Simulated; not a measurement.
BSiHIF at 2 levels of theory: results, times and hardware

BSiHIF (SMILES F[Si]BI) has 5 atoms, and is taken here as neutral and with spin multiplicity 1. A run at the r²SCAN-D4/def2-SVP level (77 basis functions) needed 2.4 s, on 1 thread of an Arm Neoverse V2. Every run below took under ten seconds.

Neighbour distances: B–I 2.14 Å, Si–F 1.64 Å, B–Si 1.88 Å, B–H 1.18 Å. Single points, computed with an electronic-structure code. Each one ran with 1 thread of an Arm Neoverse V2.

Method     Basis                    Energy (hartree)  Wall time  Notes
r²SCAN-D4  def2-SVP (77 functions)  −712.31063        2.4 s      no search from other starts; core potential
HF         STO-3G (47 functions)    −7259.24329       0.55 s

No cost ratio is given, since the runs differ in settings.

The r²SCAN-D4/def2-SVP run was launched with:
    dft run input.yaml --threads 1 --pin off --max-ram 2610MiB --events-out events.jsonl --progress --plain --runs-dir runs

Each time is the wall time of a single run on a shared host, where other jobs can slow it. The times of the program are those of a development build of December 2026. Unless noted, its times include a search for a lower state from other starts. Results belong to these settings; their convergence is not shown here.
